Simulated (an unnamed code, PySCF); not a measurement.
# What LDA and PBE0 cost for C6H10Cl

C6H10Cl (SMILES C[C+](C)C1CC1Cl) has 17 atoms, and is taken here with a charge of +1 and with spin multiplicity 1. An NMR calculation at the PBE0/pcSseg-1 level (176 basis functions) took 53 s in PySCF, on 1 thread of an Arm Neoverse N1.

Neighbour distances: C–Cl 1.73 Å, C–C 1.42 to 1.58 Å, C–H 1.08 to 1.11 Å. NMR calculations, computed with PySCF 2.14.0 (with in-house routines). Settings: density fitting. Each run used 1 thread of an Arm Neoverse N1.
- LDA (pcSseg-1, 176 functions; also field gradients and a triplet excitation): 46 s; mean C shielding 80.0 ppm, mean H shielding 27.33 ppm, HOMO–LUMO gap 2.95 eV
- revPBE (def2-SVP, 152 functions): 56 s; mean C shielding 100.6 ppm, mean H shielding 28.09 ppm, HOMO–LUMO gap 2.95 eV
- PBE0 (pcSseg-1, 176 functions; also field gradients and fields on a grid): 53 s; mean C shielding 88.1 ppm, mean H shielding 27.85 ppm, HOMO–LUMO gap 5.06 eV

No ratio to LDA/pcSseg-1 is drawn for PBE0/pcSseg-1, since the runs differ in settings.

Another geometry was used too. Neighbour distances: C–Cl 1.73 Å, C–C 1.41 to 1.59 Å, C–H 1.08 to 1.10 Å. Single point, run with the unnamed code. Settings: def2-SVP (152 functions); no search from other starts. r²SCAN-D4 result: energy −694.05632 hartree.

The r²SCAN-D4/def2-SVP run was launched with `dft run input.yaml --threads 4 --pin off --max-ram 7830MiB --events-out events.jsonl --progress --plain --runs-dir runs`.

Each time is the wall time of a single run on a host shared with other jobs, which makes it rough. The results hold for the settings shown, and need not be converged.
